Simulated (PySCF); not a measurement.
# CH9ClOSi3: results and run times by method

CH9ClOSi3 (SMILES [SiH3][SiH2]O[SiH2]CCl) has 15 atoms, and is taken here as neutral and with spin multiplicity 1. An NMR calculation at the PBE0/pcSseg-1 level (175 basis functions) finished in 70 s in PySCF, on 1 thread of an AMD EPYC. Every run below took under five minutes.

Neighbour distances include: Si–Si 2.30 Å, C–Cl 1.79 Å, Si–O 1.60 to 1.64 Å, Si–C 1.91 Å. NMR calculations with field gradients, computed with PySCF 2.14.0 (with in-house routines). Settings: density fitting.

| Method | Basis | Mean C shielding (ppm) | Mean H shielding (ppm) | HOMO–LUMO gap (eV) | Wall time | Hardware |
| --- | --- | --- | --- | --- | --- | --- |
| KT3 | cc-pVDZ (145 functions) | 160.9 | 27.60 | 5.47 | 30 s | 1 thread, Arm Neoverse V1 |
| PBE0 | pcSseg-1 (175 functions) | 152.3 | 27.49 | 7.47 | 70 s | 1 thread, AMD EPYC |

No ratio is drawn from the two times, since the runs differ in hardware and settings.

Times are wall-clock times, each measured once on a shared host, where other jobs can slow it. Results belong to these settings; their convergence is not shown here.
